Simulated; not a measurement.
# C2H4GaNO2 at 11 levels of theory: results, times and hardware

C2H4GaNO2 has 10 atoms, and is taken here as neutral and with spin multiplicity 1. A run at the CCSD(T)/def2-TZVPP level (259 basis functions) finished in 7.4 min, on 4 threads of an Arm Neoverse V1. Every run below took under ten minutes.

Neighbour distances include: Ga–O 1.78 Å, Ga–C 1.98 Å, C–O 1.38 to 1.46 Å, C–N 1.29 to 1.45 Å. Single points, computed with an electronic-structure code. Each run used 4 threads of an Arm Neoverse V1.

| Method | Basis | Energy (hartree) | Correlation energy (hartree) | HOMO–LUMO gap (eV) | Dipole (D) | Wall time | Notes |
| --- | --- | --- | --- | --- | --- | --- | --- |
| LDA | def2-TZVPP (259 functions) | −2203.51297 | – | 3.98 | – | 1.6 s |  |
| revPBE-D4 | def2-TZVPP (259 functions) | −2208.56034 | – | 4.10 | – | 2.6 s |  |
| B97M-V | def2-TZVPP (259 functions) | −2208.33506 | – | 4.47 | – | 14 s |  |
| r²SCAN-D4 | def2-TZVPP (259 functions) | −2208.60187 | – | 4.54 | 1.67 | 7.0 s | also forces |
| CAM-B3LYP-D4 | def2-TZVPP (259 functions) | −2208.76991 | – | 8.63 | – | 5.5 s |  |
| HSE06-D4 | def2-TZVPP (259 functions) | −2208.18178 | – | 5.51 | – | 4.9 s |  |
| PBE0-D4 | def2-TZVPP (259 functions) | −2208.19607 | – | 6.29 | – | 4.4 s |  |
| PBE-QIDH | def2-TZVPP (259 functions) | −2207.80950 | – | – | – | 8.5 s | 14 frozen orbitals |
| MP2 | def2-QZVPP (494 functions) | −2207.15490 | −1.53388 | – | – | 37 s | 14 frozen orbitals |
| RPA@PBE | def2-TZVPP (259 functions) | −2207.34405 | −1.86771 | – | – | 10 s | 14 frozen orbitals |
| CCSD(T) | def2-TZVPP (259 functions) | −2206.84447 | −1.27686 | – | – | 7.4 min | 14 frozen orbitals |

With matching settings and hardware, PBE-QIDH/def2-TZVPP took about 5.2 times as long as LDA/def2-TZVPP, RPA@PBE/def2-TZVPP about 6.1 times and CCSD(T)/def2-TZVPP about 270 times. No ratio to LDA/def2-TZVPP is drawn for r²SCAN-D4/def2-TZVPP or MP2/def2-QZVPP, since the runs differ in settings.

The CCSD(T)/def2-TZVPP run was launched with `dft run in.yaml --threads 4 --pin off --events-out ev --progress --plain --max-ram 10444MiB`.

Each time is the wall time of a single run on a host shared with other jobs, which makes it rough. The times of the program are those of a development build of December 2026. Unless noted, its times include a search for a lower state from other starts. Results belong to these settings; their convergence is not shown here.
